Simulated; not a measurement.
# C6H6NPSi: results and run times by method

C6H6NPSi (SMILES N#Cc1cccc([SiH3])p1) has 15 atoms, and is taken here as neutral and with spin multiplicity 1. A run at the CCSD(T)/def2-SVP level (164 basis functions) took 2.0 min, on 2 threads of an Intel Xeon Platinum 8259CL (Cascade Lake). Every run below took under five minutes.

Neighbour distances include: C–P 1.74 to 1.75 Å, Si–C 1.89 Å, C–N 1.16 Å, C–C 1.39 to 1.43 Å. Single points, computed with an electronic-structure code. Hardware for each run: 2 threads of an Intel Xeon Platinum 8259CL (Cascade Lake).
- MP2 (def2-TZVPP, 385 functions; 17 frozen orbitals): 60 s; energy −916.30407 hartree, correlation energy −1.38701 hartree
- CCSD(T) (def2-SVP, 164 functions; 17 frozen orbitals): 2.0 min; energy −915.62728 hartree, correlation energy −1.24655 hartree

No ratio is drawn from the two times, since the runs differ in settings.

Another geometry was used too. Neighbour distances include: C–P 1.75 Å, Si–C 1.90 Å, C–N 1.15 Å, C–C 1.38 to 1.41 Å. Single point, run with an electronic-structure code. Settings: def2-SVP (164 functions); no search from other starts. r²SCAN-D4 took 7.2 s on 2 threads of an Intel Xeon Platinum 8259CL (Cascade Lake). Result: energy −917.18633 hartree, HOMO–LUMO gap 3.82 eV.

The CCSD(T)/def2-SVP run was launched with `dft run input.yaml --threads 2 --pin off --max-ram 5220MiB --events-out events.jsonl --progress --plain --runs-dir runs`.

Each time is the wall time of a single run on a shared host, where other jobs can slow it. The program was a development build of December 2026, and later builds may differ in speed. Unless noted, its times include a search for a lower state from other starts. The results hold for the settings shown, and need not be converged.
